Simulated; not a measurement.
# The cost of calculations on Al2BN3

The system is a crystal of composition Al2BN3. A run at the HSE06 level (6 atoms, 8×8×8 k mesh) needed 3.4 min, on 4 threads of an Arm Neoverse V1.

Cell: 6 atoms, space group I-4m2, edges of 6.653 Å, angles of 154.9°, 154.9° and 35.8°, 8.83 Å³ per atom. Single points with forces, stress and bands on a path, computed with an electronic-structure code. Settings: no spin polarisation. Hardware for each run: 4 threads of an Arm Neoverse V1.

| Method | Basis | k mesh | Gap (eV) | Pressure (GPa) | Largest force (eV/Å) | Wall time |
| --- | --- | --- | --- | --- | --- | --- |
| PBE | PAW, 420 eV | 12×12×12 | 3.02 | 4.6 | 0.248 | 6.1 s |
| r²SCAN | PAW, 500 eV | 12×12×12 | 3.60 | 0.0 | 0.001 | 12 s |
| HSE06 | PAW, 420 eV | 8×8×8 | 4.27 | −1.7 | 0.151 | 3.4 min |
| PBE0 | PAW, 420 eV | 8×8×8 | 5.01 | −1.7 | 0.138 | 3.5 min |

No ratio to PBE is drawn for r²SCAN, HSE06 or PBE0, since the runs differ in settings.

Starting cell: 6 atoms, space group I-4m2, edges of 6.704 Å, angles of 154.9°, 154.9° and 35.7°, 8.99 Å³ per atom. Relaxation of cell and atoms, run with an electronic-structure code. Settings: plane waves to 500 eV with PAW; a 12×12×12 k mesh; no spin polarisation. r²SCAN took 40 s on 4 threads of an Arm Neoverse V1. Result: relaxed volume 8.83 Å³/atom, gap 3.60 eV.

The HSE06 run was launched with `dft run input.yaml --threads 4 --pin off --max-ram 6451MiB --backend cpu --events-out ev --progress --plain --runs-dir out`.

Each time is the wall time of a single run on a host shared with other jobs, which makes it rough. The times of the program are those of a development build of December 2026. Gaps are read on the k mesh, which can miss the band edges. Results belong to these settings; their convergence is not shown here.
